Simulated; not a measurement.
# The cost of calculations on GaBH3SCl

GaBH3SCl has 7 atoms, and is taken here as neutral and with spin multiplicity 1. A run at the r²SCAN-D4/def2-SVP level (97 basis functions) took 0.76 s, on 2 threads of an Intel Xeon 6975P-C (Granite Rapids).

Neighbour distances include: Ga–Cl 2.48 Å, Ga–S 2.08 Å, B–Cl 1.69 Å, Ga–H 1.59 Å. Single points, computed with an electronic-structure code. Each run used 2 threads of an Intel Xeon 6975P-C (Granite Rapids).
- r²SCAN-D4 (def2-SVP, 97 functions; no search from other starts): 0.76 s; energy −2809.29246 hartree
- HF (STO-3G, 44 functions): 0.16 s; energy −2774.73046 hartree

No cost ratio is given, since the runs differ in settings.

The r²SCAN-D4/def2-SVP run was launched with `dft run input.yaml --threads 2 --pin off --max-ram 4350MiB --events-out events.jsonl --progress --plain --runs-dir runs`.

Times are wall-clock times, each measured once on a shared host, where other jobs can slow it. The program was a development build of December 2026, and later builds may differ in speed. Unless noted, its times include a search for a lower state from other starts. Results belong to these settings; their convergence is not shown here.
